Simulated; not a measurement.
# What r²SCAN and CCSD(T) cost for CH3BMg

CH3BMg has 6 atoms, and is taken here as neutral and with spin multiplicity 1. A run at the CCSD(T)/def2-TZVPP level (136 basis functions) needed 12 s, on 2 threads of an Arm Neoverse V1.

Neighbour distances: Mg–B 2.78 Å, B–C 1.39 Å, C–H 1.08 to 1.09 Å, B–H 1.17 Å. Single points, computed with an electronic-structure code. Each run used 2 threads of an Arm Neoverse V1.

| Method | Basis | Energy (hartree) | Correlation energy (hartree) | HOMO–LUMO gap (eV) | Dipole (D) | Wall time | Notes |
| --- | --- | --- | --- | --- | --- | --- | --- |
| PBE0 | def2-TZVPD (136 functions) | −264.58115 | – | 3.72 | 2.24 | 1.8 s | also forces |
| CCSD(T) | def2-TZVPP (136 functions) | −264.35627 | −0.51131 | – | – | 12 s | 3 frozen orbitals |

No ratio is drawn from the two times, since the runs differ in settings.

Another geometry was used too. Neighbour distances: Mg–B 2.05 Å, B–C 1.42 Å, C–H 1.09 to 1.10 Å, B–H 1.19 Å. Single point, computed with an electronic-structure code. Settings: def2-SVP (61 functions); no search from other starts. r²SCAN-D4 took 0.99 s on 2 threads of an Arm Neoverse V1. Result: energy −264.54853 hartree.

The CCSD(T)/def2-TZVPP run was launched with `dft run input.yaml --threads 2 --pin off --max-ram 4350MiB --events-out events.jsonl --progress --plain --runs-dir runs`.

Times are wall-clock times, each measured once on a shared host, where other jobs can slow it. The program was a development build of December 2026, and later builds may differ in speed. Unless noted, its times include a search for a lower state from other starts. Results belong to these settings; their convergence is not shown here.
